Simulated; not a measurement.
The cost of calculations on NbB6

NbB6 has 7 atoms, and is taken here as neutral and with spin multiplicity 2. A run at the CCSD(T)/def2-SVP level (115 basis functions) needed 44 s, on 4 threads of an Arm Neoverse V1, building on an earlier run. Every run below took under five minutes.

Neighbour distances: Nb–B 2.03 to 2.20 Å, B–B 1.53 to 1.79 Å. Single points, computed with an electronic-structure code. Settings: unrestricted; no search from other starts; core potential; started from an earlier run. Each run used 4 threads of an Arm Neoverse V1.

Method     Basis                      Energy (hartree)  Correlation energy (hartree)  Dipole (D)  Wall time  Notes
LDA        def2-TZVP (226 functions)  −204.07265        –                             –           2.9 s
PBE-D4     def2-TZVP (226 functions)  −205.63796        –                             6.83        6.0 s      also forces
r²SCAN-D4  def2-TZVP (226 functions)  −205.77581        –                             –           11 s
PBE0-D4    def2-TZVP (226 functions)  −205.61456        –                             –           19 s
ωB97M-V    def2-TZVP (226 functions)  −205.64882        –                             –           59 s
CCSD(T)    def2-SVP (115 functions)   −204.83617        −0.79222                      –           44 s       6 frozen orbitals

No ratio to PBE-D4/def2-TZVP is drawn for the higher levels, since the runs differ in settings. ⟨S²⟩ of the unrestricted determinant reaches 2.94, against 0.75 for a pure spin state. The T1 diagnostic reaches 0.061, so coupled cluster is less dependable here than usual.

The CCSD(T)/def2-SVP run was launched with:
    dft run in.yaml --threads 4 --pin off --events-out ev --progress --plain --max-ram 4787MiB

Times are wall-clock times, each measured once on a shared host, where other jobs can slow it. The program was a development build of December 2026, and later builds may differ in speed. Results belong to these settings; their convergence is not shown here.
